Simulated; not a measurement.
The cost of calculations on C4HF5

C4HF5 has 10 atoms, and is taken here with a charge of +1 and with spin multiplicity 2. A run at the r²SCAN50-D4/6-31G level (83 basis functions) finished in 3.1 s, on 4 threads of an AMD EPYC 9R14 (Zen 4).

Neighbour distances: C–F 1.30 to 1.34 Å, C–C 1.33 to 1.57 Å, C–H 1.08 Å. Single points, run with an electronic-structure code. Settings: unrestricted. Hardware for each run: 4 threads of an AMD EPYC 9R14 (Zen 4).

Method       Basis                   Energy (hartree)  Wall time  Notes
SVWN5        6-31G* (128 functions)  −647.25447        2.7 s      also forces
r²SCAN50-D4  6-31G (83 functions)    −651.08032        3.1 s
r²SCANh      6-31G (83 functions)    −651.23713        7.5 s      also forces

No ratio to SVWN5/6-31G* is drawn for r²SCAN50-D4/6-31G or r²SCANh/6-31G, since the runs differ in settings.

The r²SCAN50-D4/6-31G run was launched with:
    dft run in.yaml --threads 4 --pin off --events-out ev --progress --plain --max-ram 11315MiB

Times are wall-clock times, each measured once on a shared host, where other jobs can slow it. The times of the program are those of a development build of December 2026. Unless noted, its times include a search for a lower state from other starts. Results belong to these settings; their convergence is not shown here.
